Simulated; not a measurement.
# How long does r²SCAN take for Eu2AuSb?

The system is a crystal of composition Eu2AuSb. A relaxation of cell and atoms at the r²SCAN level (4 atoms, 10×10×10 k mesh) finished in 3.2 min, on 1 thread of an Intel Xeon Platinum 8488C (Sapphire Rapids). Every run below took under five minutes.

Starting cell: 4 atoms, space group Fm-3m, edges of 5.454 Å, angles of 60°, 28.67 Å³ per atom. Relaxations of cell and atoms, run with an electronic-structure code. Further output: populations. Settings: a 10×10×10 k mesh; spin-polarised.

| Method | Basis | Relaxed volume (Å³/atom) | Gap (eV) | Net moment (μB) | Wall time | Hardware |
| --- | --- | --- | --- | --- | --- | --- |
| PBE | PAW, 420 eV | 28.54 | none | 14.00 | 1.7 min | 1 thread, Arm Neoverse V2 |
| r²SCAN | PAW, 500 eV | 28.43 | none | 14.00 | 3.2 min | 1 thread, Intel Xeon Platinum 8488C (Sapphire Rapids) |

No ratio is drawn from the two times, since the runs differ in hardware and settings.

The r²SCAN run was launched with `dft run input.yaml --threads 1 --pin off --max-ram 2560MiB --backend cpu --events-out ev --progress --plain --runs-dir out`.

Each time is the wall time of a single run on a host shared with other jobs, which makes it rough. The times of the program are those of a development build of December 2026. With spin, its times can include a search for a lower state. Some runs may not have reached the lowest state. The results hold for the settings shown, and need not be converged.
